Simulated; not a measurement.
# Timings for C8H4Sn: PBE, CCSD(T) and more

C8H4Sn has 13 atoms, and is taken here with a charge of +1 and with spin multiplicity 2. A run at the CCSD(T)/def2-TZVPP level (354 basis functions) needed 3.3 min, on one NVIDIA H100 GPU and 2 threads of an AMD EPYC 7R13 (Zen 3).

Neighbour distances: Sn–C 2.07 Å, C–C 1.20 Å, C–H 1.07 Å. Single points, computed with an electronic-structure code. Settings: unrestricted; core potential. Hardware for each run: one NVIDIA H100 GPU and 2 threads of an AMD EPYC 7R13 (Zen 3).

| Method | Basis | Energy (hartree) | Correlation energy (hartree) | Wall time | Notes |
| --- | --- | --- | --- | --- | --- |
| PBE-D4 | def2-TZVPP (354 functions) | −520.64304 | – | 34 s |  |
| r²SCAN-D4 | def2-TZVPP (354 functions) | −520.92861 | – | 45 s |  |
| B3LYP-D4 | def2-TZVPP (354 functions) | −521.12684 | – | 17 s |  |
| PBE0-D4 | def2-TZVPP (354 functions) | −520.64561 | – | 17 s |  |
| ωB97M-V | def2-TZVPP (354 functions) | −520.85210 | – | 1.7 min |  |
| B2PLYP | def2-TZVPP (354 functions) | −520.54989 | – | 18 s | 12 frozen orbitals |
| MP2 | def2-QZVPP (658 functions) | −519.88151 | −1.71774 | 93 s | 12 frozen orbitals |
| CCSD(T) | def2-TZVPP (354 functions) | −519.68988 | −1.53988 | 3.3 min | 12 frozen orbitals |

No ratio to PBE-D4/def2-TZVPP is drawn for the higher levels, because of different settings or searches for a lower state.

The CCSD(T)/def2-TZVPP run was launched with `dft run in.yaml --threads 2 --pin off --events-out ev --progress --plain --max-ram 22528MiB --backend cuda --devices 0, --max-vram 18GiB`.

Times are wall-clock times, each measured once on a host shared with other jobs, which makes it rough. Other jobs may have used the GPU too. The program was a development build of December 2026, and later builds may differ in speed. Unless noted, its times include a search for a lower state from other starts. The results hold for the settings shown, and need not be converged.
